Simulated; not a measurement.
# Timings for C5H9O2: HF and r²SCAN

C5H9O2 (SMILES C[O+]1CCCC1=O) has 16 atoms, and is taken here with a charge of +1 and with spin multiplicity 1. A run at the r²SCAN-D4/def2-SVP level (143 basis functions) needed 1.6 s, on 4 threads of an Arm Neoverse V2. Every run below took under ten seconds.

Neighbour distances: C–O 1.16 to 1.53 Å, C–C 1.47 to 1.53 Å, C–H 1.09 to 1.10 Å. Single points, run with an electronic-structure code. Hardware for each run: 4 threads of an Arm Neoverse V2.

| Method | Basis | Energy (hartree) | Wall time | Notes |
| --- | --- | --- | --- | --- |
| r²SCAN-D4 | def2-SVP (143 functions) | −345.65898 | 1.6 s | no search from other starts |
| HF | STO-3G (44 functions) | −339.79969 | 0.16 s |  |

No ratio is drawn from the two times, since the runs differ in settings.

The r²SCAN-D4/def2-SVP run was launched with `dft run input.yaml --threads 4 --pin off --max-ram 7830MiB --events-out events.jsonl --progress --plain --runs-dir runs`.

Times are wall-clock times, each measured once on a shared host, where other jobs can slow it. The times of the program are those of a development build of December 2026. Unless noted, its times include a search for a lower state from other starts. The results hold for the settings shown, and need not be converged.
